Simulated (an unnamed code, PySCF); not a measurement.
# How long does PBE0 take for C4H2N2S?

C4H2N2S (SMILES C#Cc1nncs1) has 9 atoms, and is taken here as neutral and with spin multiplicity 1. An NMR calculation at the PBE0/pcSseg-1 level (136 basis functions) needed 12 s in PySCF, on 1 thread of an Arm Neoverse V1.

Neighbour distances include: C–S 1.74 to 1.77 Å, N–N 1.32 Å, C–N 1.28 to 1.29 Å, C–C 1.20 to 1.40 Å. Single points, computed with the unnamed code. Each one ran with 2 threads of an Intel Xeon Platinum 8488C (Sapphire Rapids).

| Method | Basis | Energy (hartree) | Notes |
| --- | --- | --- | --- |
| r²SCAN-D4 | def2-SVP (112 functions) | −660.71841 | no search from other starts |
| HF | STO-3G (41 functions) | −651.30308 |  |

Neighbour distances include: C–S 1.74 to 1.77 Å, N–N 1.32 Å, C–N 1.28 to 1.29 Å, C–C 1.20 to 1.40 Å. NMR calculation with field gradients, run with PySCF 2.14.0 (with in-house routines). Settings: pcSseg-1 (136 functions); density fitting. PBE0 took 12 s on 1 thread of an Arm Neoverse V1. Result: mean C shielding 65.8 ppm, mean H shielding 25.65 ppm, HOMO–LUMO gap 5.75 eV.

The r²SCAN-D4/def2-SVP run was launched with `dft run input.yaml --threads 2 --pin off --max-ram 4350MiB --events-out events.jsonl --progress --plain --runs-dir runs`.

Times are wall-clock times, each measured once on a host shared with other jobs, which makes it rough. The unnamed code was a development build of December 2026. The results hold for the settings shown, and need not be converged.
